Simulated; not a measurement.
# The cost of calculations on Si2SbPH6

Si2SbPH6 (SMILES [SiH3][PH]1=[Sb][SiH2]1) has 10 atoms, and is taken here as neutral and with spin multiplicity 1. A run at the r²SCAN-D4/def2-SVP level (110 basis functions) needed 1.3 s, on 2 threads of an Intel Xeon 6975P-C (Granite Rapids).

Neighbour distances include: Sb–P 2.82 Å, Si–Sb 2.48 Å, Si–P 2.23 to 2.28 Å, P–H 1.38 Å. Single points, run with an electronic-structure code. Hardware for each run: 2 threads of an Intel Xeon 6975P-C (Granite Rapids).

| Method | Basis | Energy (hartree) | HOMO–LUMO gap (eV) | Wall time | Notes |
| --- | --- | --- | --- | --- | --- |
| r²SCAN-D4 | def2-SVP (110 functions) | −1163.89009 | 0.95 | 1.3 s | no search from other starts; core potential |
| HF | STO-3G (60 functions) | −7162.94414 | – | 0.52 s |  |

No cost ratio is given, since the runs differ in settings.

The r²SCAN-D4/def2-SVP run was launched with `dft run input.yaml --threads 2 --pin off --max-ram 4350MiB --events-out events.jsonl --progress --plain --runs-dir runs`.

Times are wall-clock times, each measured once on a shared host, where other jobs can slow it. The program was a development build of December 2026, and later builds may differ in speed. Unless noted, its times include a search for a lower state from other starts. Results belong to these settings; their convergence is not shown here.
